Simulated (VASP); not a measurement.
CmBi: results and run times by method

The system is a crystal of composition CmBi. A run at the r²SCAN level (2 atoms, 10×10×10 k mesh) needed 18 min in VASP, with 1 MPI rank on an AMD EPYC (Zen 5).

Cell: 2 atoms, space group Pm-3m, edges of 3.936 Å, angles of 90°, 30.48 Å³ per atom. Single points with fields on a grid, run with VASP 6.6.1. Settings: a 10×10×10 k mesh.

Method  Basis                   Gap (eV)  Pressure (GPa)  Net moment (μB)  Wall time  Hardware                      Notes
PBE     PAW (Bi_d, Cm), 500 eV  none      −5.7            –                68 s       1 MPI rank, Intel Xeon        no spin polarisation
r²SCAN  PAW (Bi_d, Cm), 800 eV  none      −1.0            7.19             18 min     1 MPI rank, AMD EPYC (Zen 5)  spin-polarised; also populations

No ratio is drawn from the two times, since the runs differ in hardware and settings. The time of r²SCAN includes a first step with PBE, which took 6.5 min.

Each step of the r²SCAN run was launched with:
    mpirun -np 1 vasp_std > vasp.out

Each time is the wall time of a single run on a shared host, where other jobs can slow it. Some runs may not have reached the lowest state. The results hold for the settings shown, and need not be converged.
